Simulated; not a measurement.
# Li16Nb16HO47: results and run times by method

The system is a supercell of composition Li16Nb16HO47 with a charge of −1 per cell. A run at the HSE06 level (80 atoms, 1×1×1 k mesh) finished in 2.2 min, on 8 threads of an Arm Neoverse V1, building on an earlier run. Every run below took under five minutes.

Cell: 80 atoms, edges of 11.101 Å, angles of 55.7°, 10.90 Å³ per atom. Single points with forces, computed with an electronic-structure code. Settings: no spin polarisation. Hardware for each run: 8 threads of an Arm Neoverse V1.

| Method | Basis | k mesh | Gap (eV) | Largest force (eV/Å) | Wall time | Notes |
| --- | --- | --- | --- | --- | --- | --- |
| PBE | PAW (an earlier set), 420 eV | 2×2×2 shifted | 0.04 | 0.319 | 82 s | started from an earlier run; also populations and analysis of states |
| r²SCAN | PAW (an earlier set), 500 eV | 1×1×1 | 0.38 | 0.172 | 18 s |  |
| HSE06 | PAW (an earlier set), 420 eV | 1×1×1 | 0.77 | 0.512 | 2.2 min | started from an earlier run; also populations and analysis of states |

No ratio to PBE is drawn for r²SCAN or HSE06, since the runs differ in settings. At one k point in this cell, the results of HSE06 may be off.

The HSE06 run was launched with `dft run input.yaml --threads 8 --pin off --max-ram 18841MiB --backend cpu --events-out ev --progress --plain --runs-dir out`.

Times are wall-clock times, each measured once on a shared host, where other jobs can slow it. The times of the program are those of a development build of December 2026. Gaps lie between the cell's highest filled and lowest empty level on the k mesh. The 1×1×1 mesh is coarse, and a denser one would cost more. The results hold for the settings shown, and need not be converged.
